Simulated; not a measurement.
What PBE and HSE06 cost for Ge2CN4

The system is a crystal of composition Ge2CN4. A run at the HSE06 level (14 atoms, 2×6×2 k mesh) finished in 74 s, on one NVIDIA H100 GPU and 2 threads of an AMD EPYC 7R13 (Zen 3). Every run below took under five minutes.

Cell: 14 atoms, space group Pm, edges of 7.161, 2.936 and 7.556 Å, angles of 90°, 117.8° and 90°, 10.03 Å³ per atom. Single points with forces, stress and bands on a path, run with an electronic-structure code. Settings: no spin polarisation. Hardware for each run: one NVIDIA H100 GPU and 2 threads of an AMD EPYC 7R13 (Zen 3).

Method  Basis        k mesh  Gap (eV)  Pressure (GPa)  Largest force (eV/Å)  Wall time  Notes
PBE     PAW, 420 eV  4×8×4   1.49      6.5             0.372                 18 s
r²SCAN  PAW, 500 eV  4×8×4   1.75      0.0             0.002                 19 s
HSE06   PAW, 420 eV  2×6×2   2.60      −2.5            0.412                 74 s
PBE0    PAW, 420 eV  2×6×2   3.33      −2.7            0.446                 88 s       also fields on a grid

No ratio to PBE is drawn for r²SCAN, HSE06 or PBE0, since the runs differ in settings.

Starting cell: 14 atoms, space group Pm, edges of 7.197, 2.970 and 7.627 Å, angles of 90°, 117.6° and 90°, 10.32 Å³ per atom. Relaxation of cell and atoms, run with an electronic-structure code. Further output: fields on a grid. Settings: plane waves to 500 eV with PAW; a 4×8×4 k mesh; no spin polarisation. r²SCAN took 75 s on one NVIDIA H100 GPU and 2 threads of an AMD EPYC 7R13 (Zen 3). Result: relaxed volume 10.03 Å³/atom, gap 1.75 eV.

Each time is the wall time of a single run on a shared host, where other jobs can slow it. Other jobs may have used the GPU too. The times of the program are those of a development build of December 2026. Gaps are read on the k mesh, which can miss the band edges. Results belong to these settings; their convergence is not shown here.
